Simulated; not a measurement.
# What PBE and PBE0 cost for C34H30O6Si2

C34H30O6Si2 has 72 atoms, and is taken here with a charge of −1 and with spin multiplicity 2. A run at the PBE0-D4/def2-TZVP level (1494 basis functions) finished in 25 s, on one NVIDIA H100 GPU and 4 threads of an AMD EPYC 7R13 (Zen 3). Every run below took under a minute.

Neighbour distances: Si–C 1.85 to 1.89 Å, C–O 1.36 to 1.38 Å, C–C 1.24 to 1.44 Å, C–H 1.09 to 1.11 Å. Single points, computed with an electronic-structure code. Settings: def2-TZVP (1494 functions); unrestricted; no search from other starts; density fitting. Hardware for each run: one NVIDIA H100 GPU and 4 threads of an AMD EPYC 7R13 (Zen 3).

| Method | Energy (hartree) | Wall time | Notes |
| --- | --- | --- | --- |
| PBE-D4 | −2342.30955 | 16 s | started from an earlier run |
| PBE0-D4 | −2342.42430 | 25 s |  |

No cost ratio is given, since the runs differ in settings.

The PBE0-D4 run was launched with `dft run in.yaml --threads 4 --pin off --events-out ev --progress --plain --max-ram 66560MiB --backend cuda --devices 0, --max-vram 37GiB`.

Each time is the wall time of a single run on a host shared with other jobs, which makes it rough. Other jobs may have used the GPU too. The times of the program are those of a development build of December 2026. The results hold for the settings shown, and need not be converged.
